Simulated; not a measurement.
# What r²SCAN and HSE06 cost for SnSi63C63

The system is a supercell of composition SnSi63C63. A run at the HSE06 level (127 atoms, 1×1×1 shifted k mesh) needed 34 s, on one NVIDIA H100 GPU and 4 threads of an AMD EPYC 7R13 (Zen 3). Every run below took under a minute.

Cell: 127 atoms, edges of 12.388 Å, angles of 60°, 10.58 Å³ per atom. Single points with forces, run with an electronic-structure code. Settings: a 1×1×1 shifted k mesh; no spin polarisation. Hardware for each run: one NVIDIA H100 GPU and 4 threads of an AMD EPYC 7R13 (Zen 3).
- r²SCAN (plane waves to 500 eV with PAW (an earlier set)): 11 s; gap 1.29 eV, largest force 0.262 eV/Å
- HSE06 (plane waves to 420 eV with PAW (an earlier set)): 34 s; gap 1.67 eV, largest force 0.267 eV/Å

No cost ratio is given, since the runs differ in settings.

Each time is the wall time of a single run on a host shared with other jobs, which makes it rough. Other jobs may have used the GPU too. The times of the program are those of a development build of December 2026. Gaps lie between the cell's highest filled and lowest empty level on the k mesh. Results belong to these settings; their convergence is not shown here.
